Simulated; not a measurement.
# Mg3P4Te: results and run times by method

The system is a crystal of composition Mg3P4Te. A relaxation of cell and atoms at the r²SCAN+rVV10 level (8 atoms, 4×4×4 k mesh) finished in 14 s, on 4 threads of an Arm Neoverse V2. Every run below took under five minutes.

Starting cell: 8 atoms, space group Pm-3m, edges of 5.359 Å, angles of 90°, 19.24 Å³ per atom. Relaxation of cell and atoms, computed with an electronic-structure code. Further output: fields on a grid. Settings: plane waves to 500 eV with PAW; a 4×4×4 k mesh; no spin polarisation. r²SCAN+rVV10 took 14 s on 4 threads of an Arm Neoverse V2. Result: relaxed volume 19.39 Å³/atom, no gap.

Starting cell: 8 atoms, space group P1, edges of 5.332, 5.366 and 5.435 Å, angles of 88.5°, 88.7° and 89.9°, 19.43 Å³ per atom. Relaxation of cell and atoms, computed with an electronic-structure code. Further output: fields on a grid. Settings: plane waves to 420 eV with PAW; a 4×4×4 k mesh; no spin polarisation. PBEsol took 2.6 min on 4 threads of an Arm Neoverse V2. Result: relaxed volume 19.28 Å³/atom, no gap.

The r²SCAN+rVV10 run was launched with `dft run input.yaml --threads 4 --pin off --max-ram 4608MiB --backend cpu --events-out ev --progress --plain --runs-dir out`.

Each time is the wall time of a single run on a shared host, where other jobs can slow it. The times of the program are those of a development build of December 2026. Results belong to these settings; their convergence is not shown here.
